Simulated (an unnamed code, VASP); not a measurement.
# Zn3Al3As3Se3: results and run times by method

The system is an interface cell of composition Zn3Al3As3Se3. A relaxation of the atoms and part of the cell at the r²SCAN level (12 atoms, 9×9×1 k mesh) took 87 s in the unnamed code, on 2 threads of an AMD EPYC 9R45 (Zen 5).

Cell: 12 atoms, edges of 4.050, 4.050 and 17.547 Å, angles of 90°. Single point with forces and stress, run with VASP 6.6.1. Settings: plane waves to 400 eV with PAW (Al, As, Se, Zn); a 7×7×2 k mesh; no spin polarisation; PBE. Result: no gap, largest force 0.014 eV/Å.

Another structure of this composition, at the start: 12 atoms, edges of 4.015, 4.015 and 24.061 Å, angles of 120°, 60° and 120°. Relaxation of the atoms and part of the cell, run with the unnamed code. Further output: populations. Settings: plane waves to 500 eV with PAW; a 9×9×1 k mesh; no spin polarisation. r²SCAN took 87 s on 2 threads of an AMD EPYC 9R45 (Zen 5). Result: gap 1.44 eV.

The r²SCAN run was launched with `dft run input.yaml --threads 2 --pin off --max-ram 5120MiB --backend cpu --events-out ev --progress --plain --runs-dir out`.

Times are wall-clock times, each measured once on a host shared with other jobs, which makes it rough. The unnamed code was a development build of December 2026, and later builds may differ in speed. Gaps lie between the cell's highest filled and lowest empty level on the k mesh. The results hold for the settings shown, and need not be converged.
